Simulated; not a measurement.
# The cost of calculations on WB63N64

The system is a supercell of composition WB63N64 with a charge of +3 per cell. A run at the HSE06 level (128 atoms, 1×1×1 shifted k mesh) took 81 s, on one NVIDIA H100 GPU and 4 threads of an AMD EPYC 7R13 (Zen 3), building on an earlier run. Every run below took under five minutes.

Cell: 128 atoms, edges of 9.953, 9.953 and 12.991 Å, angles of 90°, 90° and 120°, 8.71 Å³ per atom. Single points with forces, computed with an electronic-structure code. Settings: spin-polarised; total moment held. Hardware for each run: one NVIDIA H100 GPU and 4 threads of an AMD EPYC 7R13 (Zen 3).
- PBE (plane waves to 420 eV with PAW (an earlier set); 2×2×2 shifted mesh; started from an earlier run; also populations, field gradients and analysis of states): 28 s; no gap, largest force 0.108 eV/Å, net moment 2.00 μB
- r²SCAN (plane waves to 500 eV with PAW (an earlier set); 1×1×1 shifted mesh): 11 s; no gap, largest force 0.602 eV/Å, net moment 2.00 μB
- HSE06 (plane waves to 420 eV with PAW (an earlier set); 1×1×1 shifted mesh; started from an earlier run; also populations, field gradients and analysis of states): 81 s; no gap, largest force 1.085 eV/Å, net moment 2.00 μB

No ratio to PBE is drawn for r²SCAN or HSE06, since the runs differ in settings. At one k point in this cell, the results of HSE06 may be off.

Times are wall-clock times, each measured once on a shared host, where other jobs can slow it. Other jobs may have used the GPU too. The times of the program are those of a development build of December 2026. With spin, its times can include a search for a lower state. The 1×1×1 mesh is coarse, and a denser one would cost more. The results hold for the settings shown, and need not be converged.
